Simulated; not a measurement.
# The cost of calculations on Ba6ZrO8

The system is a crystal of composition Ba6ZrO8. A run at the HSE06 level (15 atoms, 2×2×2 k mesh) took 29 s, on one NVIDIA H100 GPU and 2 threads of an AMD EPYC 7R13 (Zen 3). Every run below took under a minute.

Cell: 15 atoms, space group Fm-3m, edges of 7.618 Å, angles of 60°, 20.84 Å³ per atom. Single points with forces, stress and bands on a path, run with an electronic-structure code. Settings: no spin polarisation. Each run used one NVIDIA H100 GPU and 2 threads of an AMD EPYC 7R13 (Zen 3).
- PBE (plane waves to 420 eV with PAW; 4×4×4 mesh): 4.0 s; gap 2.79 eV, pressure 1.2 GPa, largest force 0.153 eV/Å
- r²SCAN (plane waves to 500 eV with PAW; 4×4×4 mesh; also fields on a grid): 4.3 s; gap 3.02 eV, pressure 0.0 GPa, largest force 0.005 eV/Å
- HSE06 (plane waves to 420 eV with PAW; 2×2×2 mesh; also fields on a grid): 29 s; gap 4.00 eV, pressure −0.7 GPa, largest force 0.070 eV/Å
- PBE0 (plane waves to 420 eV with PAW; 2×2×2 mesh; also fields on a grid): 26 s; gap 4.75 eV, pressure −0.7 GPa, largest force 0.069 eV/Å

No ratio to PBE is drawn for r²SCAN, HSE06 or PBE0, since the runs differ in settings.

Starting cell: 15 atoms, space group Fm-3m, edges of 7.653 Å, angles of 60°, 21.13 Å³ per atom. Relaxation of cell and atoms, computed with an electronic-structure code. Further output: fields on a grid. Settings: plane waves to 500 eV with PAW; a 4×4×4 k mesh; no spin polarisation. r²SCAN took 9.0 s on one NVIDIA H100 GPU and 2 threads of an AMD EPYC 7R13 (Zen 3). Result: relaxed volume 20.84 Å³/atom, gap 3.02 eV.

Times are wall-clock times, each measured once on a host shared with other jobs, which makes it rough. Other jobs may have used the GPU too. The times of the program are those of a development build of December 2026. Gaps are read on the k mesh, which can miss the band edges. Results belong to these settings; their convergence is not shown here.
